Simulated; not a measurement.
# What r²SCAN and CCSD(T) cost for C6H7F

C6H7F (SMILES CC1=CCC(F)=C1) has 14 atoms, and is taken here as neutral and with spin multiplicity 1. A run at the CCSD(T)/def2-SVP level (133 basis functions) finished in 23 s, on 4 threads of an Arm Neoverse V1. Every run below took under a minute.

Neighbour distances: C–F 1.33 Å, C–C 1.35 to 1.51 Å, C–H 1.09 to 1.11 Å. Single points, computed with an electronic-structure code. Each one ran with 4 threads of an Arm Neoverse V1.

| Method | Basis | Energy (hartree) | Correlation energy (hartree) | Wall time | Notes |
| --- | --- | --- | --- | --- | --- |
| MP2 | def2-TZVPP (315 functions) | −332.02588 | −1.21639 | 7.8 s | 7 frozen orbitals |
| CCSD(T) | def2-SVP (133 functions) | −331.50476 | −1.07249 | 23 s | 7 frozen orbitals |

No ratio is drawn from the two times, since the runs differ in settings.

Another geometry was used too. Neighbour distances: C–F 1.34 Å, C–C 1.34 to 1.49 Å, C–H 1.07 to 1.09 Å. Single point, computed with an electronic-structure code. Settings: def2-SVP (133 functions); no search from other starts. r²SCAN-D4 took 1.8 s on 4 threads of an Arm Neoverse V1. Result: energy −332.22603 hartree.

The CCSD(T)/def2-SVP run was launched with `dft run input.yaml --threads 4 --pin off --max-ram 7830MiB --events-out events.jsonl --progress --plain --runs-dir runs`.

Times are wall-clock times, each measured once on a host shared with other jobs, which makes it rough. The times of the program are those of a development build of December 2026. Unless noted, its times include a search for a lower state from other starts. The results hold for the settings shown, and need not be converged.
